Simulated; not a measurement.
How long does r²SCAN take for LaBiSe3?

The system is a crystal of composition LaBiSe3. A run at the r²SCAN level (10 atoms, 8×8×4 k mesh) needed 2.2 min, on 1 thread of an Intel Xeon Platinum 8488C (Sapphire Rapids).

Cell: 10 atoms, space group Cmcm, edges of 7.129, 7.129 and 10.211 Å, angles of 90°, 90° and 145.9°, 29.11 Å³ per atom. Single points, computed with an electronic-structure code. Settings: an 8×8×4 k mesh; no spin polarisation. Each run used 1 thread of an Intel Xeon Platinum 8488C (Sapphire Rapids).

Method  Basis        Gap (eV)  Pressure (GPa)  Largest force (eV/Å)  Wall time  Notes
PBE     PAW, 420 eV  0.85      –               –                     72 s       started from an earlier run; also analysis of states
r²SCAN  PAW, 500 eV  1.13      −0.7            0.153                 2.2 min    also forces and stress

No cost ratio is given, since the runs differ in settings.

The r²SCAN run was launched with:
    dft run input.yaml --threads 1 --pin off --max-ram 2560MiB --backend cpu --events-out ev --progress --plain --runs-dir out

Each time is the wall time of a single run on a host shared with other jobs, which makes it rough. The times of the program are those of a development build of December 2026. Gaps are read on the k mesh, which can miss the band edges. Results belong to these settings; their convergence is not shown here.
